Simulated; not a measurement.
# How long does r²SCAN take for C3H3GaLi?

C3H3GaLi has 8 atoms, and is taken here with a charge of −1 and with spin multiplicity 1. A run at the r²SCAN-D4/def2-SVPD level (134 basis functions) took 3.3 s, on 2 threads of an Arm Neoverse V1. Every run below took under ten seconds.

Neighbour distances include: Ga–C 1.95 Å, C–C 1.27 to 1.37 Å, Li–C 2.08 to 2.36 Å, C–H 1.09 Å. Single points, computed with an electronic-structure code. Each one ran with 2 threads of an Arm Neoverse V1.

| Method | Basis | Energy (hartree) | Wall time | Notes |
| --- | --- | --- | --- | --- |
| r²SCAN-D4 | def2-SVPD (134 functions) | −2048.02659 | 3.3 s | no search from other starts |
| HF | STO-3G (41 functions) | −2021.94940 | 0.66 s |  |

No ratio is drawn from the two times, since the runs differ in settings.

The r²SCAN-D4/def2-SVPD run was launched with `dft run input.yaml --threads 2 --pin off --max-ram 4350MiB --events-out events.jsonl --progress --plain --runs-dir runs`.

Times are wall-clock times, each measured once on a shared host, where other jobs can slow it. The times of the program are those of a development build of December 2026. Unless noted, its times include a search for a lower state from other starts. Results belong to these settings; their convergence is not shown here.
